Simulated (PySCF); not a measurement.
# C4H8O2S: results and run times by method

C4H8O2S has 15 atoms, and is taken here as neutral and with spin multiplicity 1. An NMR calculation at the PBE0/pcseg-1 level (142 basis functions) took 12 s in PySCF, on 1 thread of an Intel Xeon Platinum 8488C (Sapphire Rapids). Every run below took under a minute.

Neighbour distances include: S–O 1.47 Å, C–S 1.85 Å, C–O 1.33 to 1.42 Å, C–C 1.52 Å. NMR calculations, computed with PySCF 2.14.0 (with in-house routines). Settings: density fitting. Hardware for each run: 1 thread of an Intel Xeon Platinum 8488C (Sapphire Rapids).
- BP86 (pcSseg-1, 166 functions): 28 s; mean C shielding 100.3 ppm, mean H shielding 27.38 ppm, HOMO–LUMO gap 0.98 eV
- PBE0 (pcseg-1, 142 functions): 12 s; mean C shielding 114.2 ppm, mean H shielding 27.47 ppm, HOMO–LUMO gap 2.20 eV

No cost ratio is given, since the runs differ in settings.

Times are wall-clock times, each measured once on a host shared with other jobs, which makes it rough. Results belong to these settings; their convergence is not shown here.
